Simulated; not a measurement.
# Timings for CHPS: HF and r²SCAN

CHPS (SMILES C1#[PH]S1) has 4 atoms, and is taken here as neutral and with spin multiplicity 1. A run at the r²SCAN-D4/def2-SVP level (55 basis functions) took 0.81 s, on 2 threads of an Arm Neoverse V2. Every run below took under ten seconds.

Neighbour distances: P–S 2.13 Å, C–S 1.67 Å, C–P 1.83 Å, P–H 1.41 Å. Single points, run with an electronic-structure code. Each one ran with 2 threads of an Arm Neoverse V2.

| Method | Basis | Energy (hartree) | Wall time | Notes |
| --- | --- | --- | --- | --- |
| r²SCAN-D4 | def2-SVP (55 functions) | −777.79530 | 0.81 s | no search from other starts |
| HF | STO-3G (24 functions) | −767.92719 | 0.06 s |  |

No ratio is drawn from the two times, since the runs differ in settings.

The r²SCAN-D4/def2-SVP run was launched with `dft run input.yaml --threads 2 --pin off --max-ram 4350MiB --events-out events.jsonl --progress --plain --runs-dir runs`.

Each time is the wall time of a single run on a host shared with other jobs, which makes it rough. The program was a development build of December 2026, and later builds may differ in speed. Unless noted, its times include a search for a lower state from other starts. The results hold for the settings shown, and need not be converged.
